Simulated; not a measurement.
# How long does r²SCAN take for CH2BF2O?

CH2BF2O (SMILES F[B+]OCF) has 7 atoms, and is taken here with a charge of +1 and with spin multiplicity 1. A run at the r²SCAN-D4/def2-SVP level (80 basis functions) finished in 4.2 s, on 1 thread of an AMD EPYC (Zen 3). Every run below took under ten seconds.

Neighbour distances include: C–F 1.32 Å, C–O 1.43 Å, B–F 1.24 Å, B–O 1.21 Å. Single points, computed with an electronic-structure code. Each one ran with 1 thread of an AMD EPYC (Zen 3).

| Method | Basis | Energy (hartree) | HOMO–LUMO gap (eV) | Wall time | Notes |
| --- | --- | --- | --- | --- | --- |
| r²SCAN-D4 | def2-SVP (80 functions) | −338.39438 | 7.51 | 4.2 s | no search from other starts |
| HF | STO-3G (27 functions) | −332.72966 | – | 0.75 s |  |

No cost ratio is given, since the runs differ in settings.

The r²SCAN-D4/def2-SVP run was launched with `dft run input.yaml --threads 1 --pin off --max-ram 2610MiB --events-out events.jsonl --progress --plain --runs-dir runs`.

Times are wall-clock times, each measured once on a host shared with other jobs, which makes it rough. The program was a development build of December 2026, and later builds may differ in speed. Unless noted, its times include a search for a lower state from other starts. Results belong to these settings; their convergence is not shown here.
